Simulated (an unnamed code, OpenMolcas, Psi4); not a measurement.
# How long does CCSD(T) take for P3H3?

P3H3 has 6 atoms, and is taken here as neutral and with spin multiplicity 1. A run at the CCSD(T)/def2-TZVPP level (168 basis functions) took 15 s in the unnamed code, on 2 threads of an Arm Neoverse V2, building on an earlier run.

Neighbour distances: P–P 2.20 to 2.22 Å, P–H 1.42 Å. Single points, computed with the unnamed code. Settings: no search from other starts. Each run used 2 threads of an Arm Neoverse V2.

| Method | Basis | Energy (hartree) | Correlation energy (hartree) | HOMO–LUMO gap (eV) | Wall time | Notes |
| --- | --- | --- | --- | --- | --- | --- |
| PBE-D4 | def2-TZVP (129 functions) | −1025.43641 | – | 4.83 | 1.2 s | started from an earlier run |
| revPBE-D4 | def2-TZVP (129 functions) | −1025.73225 | – | 4.85 | 1.2 s | started from an earlier run |
| B97M-V | def2-TZVP (129 functions) | −1025.64384 | – | 5.31 | 5.5 s | started from an earlier run |
| r²SCAN-D4 | def2-TZVP (129 functions) | −1025.82450 | – | 5.20 | 2.7 s | started from an earlier run |
| HF | STO-3G (30 functions) | −1012.46919 | – | 14.18 | 0.10 s |  |
| B3LYP-D4 | def2-TZVP (129 functions) | −1025.96553 | – | 6.32 | 1.4 s | started from an earlier run |
| BHLYP-D4 | def2-TZVP (129 functions) | −1025.89450 | – | 8.57 | 1.5 s | started from an earlier run |
| ωB97X-V | def2-TZVP (129 functions) | −1025.73358 | – | 10.91 | 3.6 s | started from an earlier run |
| PBE-QIDH | def2-TZVP (129 functions) | −1025.24557 | – | – | 3.0 s | 15 frozen orbitals; started from an earlier run |
| MP2 | def2-TZVP (129 functions) | −1024.43047 | −0.43911 | – | 0.95 s | 15 frozen orbitals; started from an earlier run |
| RPA@PBE | def2-TZVP (129 functions) | −1024.72454 | −0.77659 | – | 2.2 s | 15 frozen orbitals; started from an earlier run |
| CCSD(T) | def2-TZVPP (168 functions) | −1024.51883 | −0.52652 | – | 15 s | 15 frozen orbitals; started from an earlier run |

No ratio to PBE-D4/def2-TZVP is drawn for the higher levels, because of different settings or a start from an earlier run.

Another geometry was used too. Neighbour distances: P–P 2.19 Å, P–H 1.40 Å. Single points, run with Psi4 1.11.

| Method | Basis | Energy (hartree) | Correlation energy (hartree) | HOMO–LUMO gap (eV) | Dipole (D) | Hardware | Notes |
| --- | --- | --- | --- | --- | --- | --- | --- |
| SVWN5 | def2-SVP (69 functions) | −1021.74359 | – | 4.67 | 2.28 | 1 thread, AMD EPYC 9R45 (Zen 5) | also forces |
| TPSS | 6-31G (45 functions) | −1025.75487 | – | 5.01 | 3.08 | 1 thread, Intel Xeon Platinum 8259CL (Cascade Lake) | also forces |
| PBE0 | def2-TZVP (129 functions) | −1025.50608 | – | 6.38 | 1.78 | 1 thread, Intel Xeon Platinum 8259CL (Cascade Lake) |  |
| DSD-PBEP86 | aug-cc-pVDZ (108 functions) | −1024.94676 | – | – | – | 1 thread, Intel Xeon 6975P-C (Granite Rapids) | 15 frozen orbitals; density fitting for correlation |
| MP3 | aug-cc-pVDZ (108 functions) | −1024.37265 | −0.41581 | – | – | 1 thread, Intel Xeon 6975P-C (Granite Rapids) | 15 frozen orbitals |
| CCSD | jun-cc-pV(D+d)Z (96 functions) | −1024.37328 | −0.40641 | – | – | 1 thread, Intel Xeon Platinum 8259CL (Cascade Lake) | 15 frozen orbitals |

No ratio to SVWN5/def2-SVP is drawn for the higher levels, since the runs differ in hardware and settings.

The geometry is the same as just above. Single points, run with OpenMolcas 26.06. Hardware for each run: 1 thread of an Arm Neoverse V2.

| Method | Basis | Energy (hartree) | Correlation energy (hartree) | HOMO–LUMO gap (eV) | Dipole (D) | Notes |
| --- | --- | --- | --- | --- | --- | --- |
| SVWN5 | def2-SVP (69 functions) | −1021.74359 | – | 4.67 | 2.28 | also forces |
| TPSS | 6-31G (45 functions) | −1025.75487 | – | 5.01 | 3.08 | also forces |
| HF | def2-SVP (69 functions) | −1023.62290 | – | 12.29 | 2.26 | also forces |
| PBE0 | def2-SVP (69 functions) | −1025.14453 | – | 6.67 | 2.29 | also forces |
| CCSD(T) | 6-311G** (96 functions) | −1024.36257 | −0.40941 | – | – | 15 frozen orbitals; Cholesky decomposition |

The CCSD(T)/def2-TZVPP run was launched with `dft run in.yaml --threads 2 --pin off --events-out ev --progress --plain --max-ram 4352MiB`.

Each time is the wall time of a single run on a shared host, where other jobs can slow it. The times of the unnamed code are those of a development build of December 2026. Results belong to these settings; their convergence is not shown here.
